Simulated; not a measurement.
What PBEsol and r²SCAN cost for Cs2PbSnBr6

The system is a periodic cell of composition Cs2PbSnBr6. A run at the r²SCAN level (40 atoms, 1×1×1 shifted k mesh) took 2.6 min, on 2 threads of an AMD EPYC 7R13 (Zen 3).

Starting cell: 40 atoms, space group P1, edges of 11.632 Å, angles of 90°, 39.34 Å³ per atom. Relaxation of the atoms and part of the cell, computed with an electronic-structure code. Further output: populations and fields on a grid. Settings: plane waves to 420 eV with PAW; a 1×1×1 shifted k mesh; no spin polarisation; symmetry off. PBEsol took 28 s on one NVIDIA H100 GPU and 2 threads of an AMD EPYC 7R13 (Zen 3). Result: relaxed volume 39.07 Å³/atom, gap 2.59 eV.

Another cell: 40 atoms, edges of 11.605 Å, angles of 90°, 39.07 Å³ per atom. Single point with forces, populations, fields on a grid and analysis of states, run with an electronic-structure code. Settings: plane waves to 500 eV with PAW; a 1×1×1 shifted k mesh; no spin polarisation; symmetry off. r²SCAN took 2.6 min on 2 threads of an AMD EPYC 7R13 (Zen 3). Result: gap 2.88 eV, largest force 0.029 eV/Å.

The r²SCAN run was launched with:
    dft run in.yaml --threads 2 --pin off --max-ram 30400MiB --runs-dir r --events-out ev --progress --plain

Times are wall-clock times, each measured once on a host shared with other jobs, which makes it rough. Other jobs may have used the GPU too. The times of the program are those of a development build of December 2026. Gaps are read on the k mesh, which can miss the band edges. Results belong to these settings; their convergence is not shown here.
